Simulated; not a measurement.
# What PBEsol and B2GP-PLYP cost for C3H5FO2

C3H5FO2 has 11 atoms, and is taken here with a charge of −1 and with spin multiplicity 2. A run at the B2GP-PLYP/6-31++G** level (138 basis functions) needed 37 s, on 4 threads of an Arm Neoverse N1.

Neighbour distances: C–F 1.36 Å, C–O 1.39 to 1.43 Å, C–C 1.49 Å, C–H 1.09 to 1.10 Å. Single point with forces, run with an electronic-structure code. Settings: 6-31++G** (138 functions); unrestricted. B2GP-PLYP (6 frozen orbitals) took 37 s on 4 threads of an Arm Neoverse N1. Result: energy −367.16175 hartree.

Another geometry was used too. Neighbour distances: C–F 1.52 Å, C–O 1.55 to 1.60 Å, C–C 1.67 Å, C–H 1.22 to 1.23 Å. The geometry need not be a minimum. Single point with forces, computed with an electronic-structure code. Settings: cc-pVDZ (109 functions); unrestricted. PBEsol took 10 s on 4 threads of an Arm Neoverse N1. Result: energy −365.74866 hartree.

The B2GP-PLYP/6-31++G** run was launched with `dft run in.yaml --threads 4 --pin off --events-out ev --progress --plain --max-ram 10444MiB`.

Each time is the wall time of a single run on a shared host, where other jobs can slow it. The program was a development build of December 2026, and later builds may differ in speed. Unless noted, its times include a search for a lower state from other starts. The results hold for the settings shown, and need not be converged.
